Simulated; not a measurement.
What PBE and HSE06 cost for TiS2

The system is a crystal of composition TiS2. A run at the HSE06 level (6 atoms, 6×6×2 k mesh) took 29 s, on 4 threads of an Arm Neoverse V2.

Cell: 6 atoms, space group P6_3/mmc, edges of 3.335, 3.335 and 12.205 Å, angles of 90°, 90° and 120°, 19.60 Å³ per atom. Single points with forces and stress, computed with an electronic-structure code. Settings: no spin polarisation.

Method  Basis        k mesh   Gap (eV)  Pressure (GPa)  Largest force (eV/Å)  Wall time  Hardware                    Notes
PBE     PAW, 420 eV  6×6×2    none      1.6             0.078                 1.1 s      4 threads, Arm Neoverse V2
r²SCAN  PAW, 500 eV  12×12×2  0.08      0.9             0.042                 11 s       2 threads, Arm Neoverse V2  also bands on a path
HSE06   PAW, 420 eV  6×6×2    0.64      −0.3            0.302                 29 s       4 threads, Arm Neoverse V2

At the same numerical settings on the same kind of machine, HSE06 took about 27 times as long as PBE. No ratio to PBE is drawn for r²SCAN, since the runs differ in hardware and settings. HSE06 gives a gap of 0.64 eV where PBE gives none.

Starting cell: 6 atoms, space group P6_3/mmc, edges of 3.348, 3.348 and 12.959 Å, angles of 90°, 90° and 120°, 20.97 Å³ per atom. Relaxation of cell and atoms, computed with an electronic-structure code. Settings: plane waves to 500 eV with PAW; a 12×12×4 k mesh; no spin polarisation. r²SCAN took 3.0 min on 1 thread of an Arm Neoverse V1. Result: relaxed volume 20.54 Å³/atom, gap 0.36 eV.

The HSE06 run was launched with:
    dft run input.yaml --threads 4 --pin off --max-ram 4608MiB --backend cpu --events-out ev --progress --plain --runs-dir out

Each time is the wall time of a single run on a host shared with other jobs, which makes it rough. The times of the program are those of a development build of December 2026. Gaps are read on the k mesh, which can miss the band edges. The results hold for the settings shown, and need not be converged.
